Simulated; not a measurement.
# How long does MP2 take for Ge19AsH30?

Ge19AsH30 has 50 atoms, and is taken here with a charge of −1 and with spin multiplicity 3, which need not be its ground state. A run at the MP2/def2-SVP level (790 basis functions) took 26 s, on one NVIDIA H100 GPU and 11 threads of an AMD EPYC 7R13 (Zen 3), building on an earlier run. Every run below took under a minute.

Neighbour distances: Ge–As 2.46 to 2.47 Å, Ge–Ge 2.44 to 2.50 Å, As–H 1.55 Å, Ge–H 1.56 to 1.59 Å. Single points, computed with an electronic-structure code. Settings: unrestricted; no search from other starts; started from an earlier run. Each run used one NVIDIA H100 GPU and 11 threads of an AMD EPYC 7R13 (Zen 3).

| Method | Basis | Energy (hartree) | Correlation energy (hartree) | Wall time | Notes |
| --- | --- | --- | --- | --- | --- |
| PBE-D4 | def2-TZVP (1140 functions) | −41711.15093 | – | 11 s | density fitting |
| r²SCAN-D4 | def2-TZVP (1140 functions) | −41717.27326 | – | 12 s | density fitting |
| PBE0-D4 | def2-TZVP (1140 functions) | −41712.26064 | – | 23 s | density fitting |
| r²SCAN0-D4 | def2-TZVP (1140 functions) | −41716.91165 | – | 25 s | density fitting |
| MP2 | def2-SVP (790 functions) | −41683.30941 | −4.69624 | 26 s | 180 frozen orbitals |

No ratio to PBE-D4/def2-TZVP is drawn for the higher levels, because of different settings or a start from an earlier run.

The MP2/def2-SVP run was launched with `dft run in.yaml --threads 11 --pin off --events-out ev --progress --plain --max-ram 174080MiB --backend cuda --devices 0, --max-vram 75GiB`.

Each time is the wall time of a single run on a shared host, where other jobs can slow it. The times of the program are those of a development build of December 2026. The results hold for the settings shown, and need not be converged.
